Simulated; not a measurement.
# The cost of calculations on BSiPNH8

BSiPNH8 (SMILES BN[PH2+][SiH3]) has 12 atoms, and is taken here with a charge of +1 and with spin multiplicity 1. A run at the r²SCAN-D4/def2-SVP level (104 basis functions) took 1.9 s, on 2 threads of an Intel Xeon Platinum 8259CL (Cascade Lake).

Neighbour distances include: Si–P 2.32 Å, P–N 1.67 Å, B–N 1.41 Å, P–H 1.39 Å. Single points, run with an electronic-structure code. Each run used 2 threads of an Intel Xeon Platinum 8259CL (Cascade Lake).

| Method | Basis | Energy (hartree) | HOMO–LUMO gap (eV) | Wall time | Notes |
| --- | --- | --- | --- | --- | --- |
| r²SCAN-D4 | def2-SVP (104 functions) | −714.64315 | 6.41 | 1.9 s | no search from other starts |
| HF | STO-3G (36 functions) | −705.17818 | – | 0.26 s |  |

No ratio is drawn from the two times, since the runs differ in settings.

The r²SCAN-D4/def2-SVP run was launched with `dft run input.yaml --threads 2 --pin off --max-ram 4350MiB --events-out events.jsonl --progress --plain --runs-dir runs`.

Each time is the wall time of a single run on a host shared with other jobs, which makes it rough. The program was a development build of December 2026, and later builds may differ in speed. Unless noted, its times include a search for a lower state from other starts. Results belong to these settings; their convergence is not shown here.
